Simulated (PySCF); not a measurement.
# The cost of calculations on C5H9GeN

C5H9GeN (SMILES [H]N=C[CH]1C=C[CH2][GeH2]1) has 16 atoms, and is taken here as neutral and with spin multiplicity 1. A TDDFT calculation at the PBE0/def2-SVPD level (230 basis functions) finished in 78 s in PySCF, on 1 thread of an Arm Neoverse N1.

Neighbour distances include: Ge–C 1.99 to 2.01 Å, C–N 1.26 Å, C–C 1.32 to 1.50 Å, Ge–H 1.50 to 1.51 Å. TDDFT calculations with polarisability, run with PySCF 2.14.0 (with in-house routines). Settings: def2-SVPD (230 functions); density fitting. Each one ran with 1 thread of an Arm Neoverse N1.

| Method | Lowest singlet excitation (eV) | HOMO–LUMO gap (eV) | Wall time | Notes |
| --- | --- | --- | --- | --- |
| revPBE | 4.69 | 4.56 | 74 s | 1 singlet; Tamm–Dancoff |
| PBE0 | 5.25 | 6.97 | 78 s | 6 singlets and 2 triplets |

No ratio is drawn from the two times, since the runs differ in settings.

Times are wall-clock times, each measured once on a shared host, where other jobs can slow it. The results hold for the settings shown, and need not be converged.
